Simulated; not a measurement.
# Timings for InSi2H4: HF and r²SCAN

InSi2H4 (SMILES [SiH]1[SiH+][InH2-]1) has 7 atoms, and is taken here as neutral and with spin multiplicity 2. A run at the r²SCAN-D4/def2-SVP level (82 basis functions) needed 2.4 s, on 1 thread of an AMD EPYC 9R45 (Zen 5). Every run below took under ten seconds.

Neighbour distances: In–Si 2.71 to 2.77 Å, Si–Si 2.29 Å, In–H 1.82 Å, Si–H 1.50 to 1.51 Å. Single points, computed with an electronic-structure code. Settings: unrestricted. Each one ran with 1 thread of an AMD EPYC 9R45 (Zen 5).
- r²SCAN-D4 (def2-SVP, 82 functions; no search from other starts; core potential): 2.4 s; energy −771.24276 hartree
- HF (STO-3G, 49 functions): 1.3 s; energy −6256.27497 hartree

No cost ratio is given, since the runs differ in settings.

The r²SCAN-D4/def2-SVP run was launched with `dft run input.yaml --threads 1 --pin off --max-ram 2610MiB --events-out events.jsonl --progress --plain --runs-dir runs`.

Each time is the wall time of a single run on a host shared with other jobs, which makes it rough. The program was a development build of December 2026, and later builds may differ in speed. Unless noted, its times include a search for a lower state from other starts. Results belong to these settings; their convergence is not shown here.
